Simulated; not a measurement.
# The cost of calculations on Si16N16O7

The system is a supercell of composition Si16N16O7 with a charge of +1 per cell. A run at the PBE0 level (39 atoms, 1×1×1 shifted k mesh) took 65 s, on 4 threads of an Intel Xeon Platinum 8488C (Sapphire Rapids), building on an earlier run.

Cell: 39 atoms, edges of 7.356, 10.161 and 10.489 Å, angles of 41.7°, 66.8° and 71.5°, 12.28 Å³ per atom. Single points with forces, run with an electronic-structure code. Settings: plane waves to 420 eV with PAW; a 1×1×1 shifted k mesh; spin-polarised; total moment held. Hardware for each run: 4 threads of an Intel Xeon Platinum 8488C (Sapphire Rapids).

| Method | Gap (eV) | Largest force (eV/Å) | Net moment (μB) | Wall time | Notes |
| --- | --- | --- | --- | --- | --- |
| PBEsol | 0.64 | 0.995 | 1.00 | 9.9 s |  |
| PBE0 | 2.53 | 1.804 | 1.00 | 65 s | started from an earlier run |

No ratio is drawn from the two times, since the runs differ in settings. The gap is 1.89 eV wider with PBE0 than with PBEsol. The forces show that the atoms are well away from equilibrium.

The PBE0 run was launched with `dft run input.yaml --threads 4 --pin off --max-ram 9420MiB --backend cpu --events-out ev --progress --plain --runs-dir out`.

Times are wall-clock times, each measured once on a host shared with other jobs, which makes it rough. The program was a development build of December 2026, and later builds may differ in speed. With spin, its times can include a search for a lower state. Gaps lie between the cell's highest filled and lowest empty level on the k mesh. The 1×1×1 mesh is coarse, and a denser one would cost more. The results hold for the settings shown, and need not be converged.
